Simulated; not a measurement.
# The cost of calculations on CuSi48C48

The system is a supercell of composition CuSi48C48 with a charge of +1 per cell. A run at the HSE06 level (97 atoms, 1×1×1 shifted k mesh) needed 73 s, on 8 threads of an Intel Xeon 6975P-C (Granite Rapids), building on an earlier run. Every run below took under five minutes.

Cell: 97 atoms, edges of 10.718, 10.718 and 10.129 Å, angles of 90°, 90° and 120°, 10.39 Å³ per atom. Single points with forces, computed with an electronic-structure code. Settings: no spin polarisation. Each one ran with 8 threads of an Intel Xeon 6975P-C (Granite Rapids).

| Method | Basis | k mesh | Gap (eV) | Largest force (eV/Å) | Wall time | Notes |
| --- | --- | --- | --- | --- | --- | --- |
| PBE | PAW (an earlier set), 420 eV | 2×2×2 shifted | 2.50 | 0.028 | 16 s | started from an earlier run; also populations and analysis of states |
| r²SCAN | PAW (an earlier set), 500 eV | 1×1×1 shifted | 3.20 | 0.085 | 9.2 s |  |
| HSE06 | PAW (an earlier set), 420 eV | 1×1×1 shifted | 3.84 | 0.114 | 73 s | started from an earlier run; also populations and analysis of states |

No ratio to PBE is drawn for r²SCAN or HSE06, since the runs differ in settings.

The HSE06 run was launched with `dft run input.yaml --threads 8 --pin off --max-ram 19783MiB --backend cpu --events-out ev --progress --plain --runs-dir out`.

Each time is the wall time of a single run on a shared host, where other jobs can slow it. The program was a development build of December 2026, and later builds may differ in speed. Gaps lie between the cell's highest filled and lowest empty level on the k mesh. The results hold for the settings shown, and need not be converged.
